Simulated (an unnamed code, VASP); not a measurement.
SrCl2 at 2 levels of theory: results, times and hardware

The system is a crystal of composition SrCl2. A relaxation of cell and atoms at the r²SCAN+rVV10 level (6 atoms, 6×6×6 k mesh) took 2.6 min in the unnamed code, on 2 threads of an Arm Neoverse N1.

Starting cell: 6 atoms, space group I4/mcm, edges of 5.922 Å, angles of 112.6°, 112.6° and 103.5°, 26.43 Å³ per atom. Relaxation of cell and atoms, run with the unnamed code. Further output: fields on a grid. Settings: plane waves to 500 eV with PAW; a 6×6×6 k mesh; no spin polarisation. r²SCAN+rVV10 took 2.6 min on 2 threads of an Arm Neoverse N1. Result: relaxed volume 26.75 Å³/atom, gap 4.15 eV.

The cell is the same as at the start above. Single point with forces and stress, run with VASP 6.6.1. Settings: plane waves to 500 eV with PAW (Cl, Sr_sv); a 6×6×6 k mesh; no spin polarisation; PBEsol with 1 MPI rank on an Intel Xeon. Result: gap 3.52 eV, pressure 0.1 GPa, largest force 0.008 eV/Å.

The r²SCAN+rVV10 run was launched with:
    dft run input.yaml --threads 2 --pin off --max-ram 2211MiB --backend cpu --events-out ev --progress --plain --runs-dir out

Each time is the wall time of a single run on a host shared with other jobs, which makes it rough. The times of the unnamed code are those of a development build of December 2026. Gaps are read on the k mesh, which can miss the band edges. Results belong to these settings; their convergence is not shown here.
